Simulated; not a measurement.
# C6H6F2O4Zr at 3 levels of theory: results, times and hardware

C6H6F2O4Zr has 19 atoms, and is taken here as neutral and with spin multiplicity 3, which need not be its ground state. A run at the PBE0-D4/def2-TZVP level (448 basis functions) finished in 6.0 s, on one NVIDIA H100 GPU and 2 threads of an AMD EPYC 7R13 (Zen 3). Every run below took under ten seconds.

Neighbour distances include: Zr–F 1.92 Å, Zr–O 2.13 to 2.22 Å, C–O 1.27 to 1.28 Å, C–C 1.40 to 1.41 Å. Single points, computed with an electronic-structure code. Settings: def2-TZVP (448 functions); unrestricted; no search from other starts; density fitting; core potential. Hardware for each run: one NVIDIA H100 GPU and 2 threads of an AMD EPYC 7R13 (Zen 3).

| Method | Energy (hartree) | Wall time | Notes |
| --- | --- | --- | --- |
| PBE-D4 | −779.65972 | 5.5 s | started from an earlier run |
| r²SCAN-D4 | −780.09485 | 5.5 s | started from an earlier run |
| PBE0-D4 | −779.61971 | 6.0 s |  |

No ratio to PBE-D4 is drawn for r²SCAN-D4 or PBE0-D4, because of different settings or a start from an earlier run.

The PBE0-D4 run was launched with `dft run in.yaml --threads 2 --pin off --events-out ev --progress --plain --max-ram 32768MiB --backend cuda --devices 0, --max-vram 18GiB`.

Times are wall-clock times, each measured once on a host shared with other jobs, which makes it rough. Other jobs may have used the GPU too. The program was a development build of December 2026, and later builds may differ in speed. The results hold for the settings shown, and need not be converged.
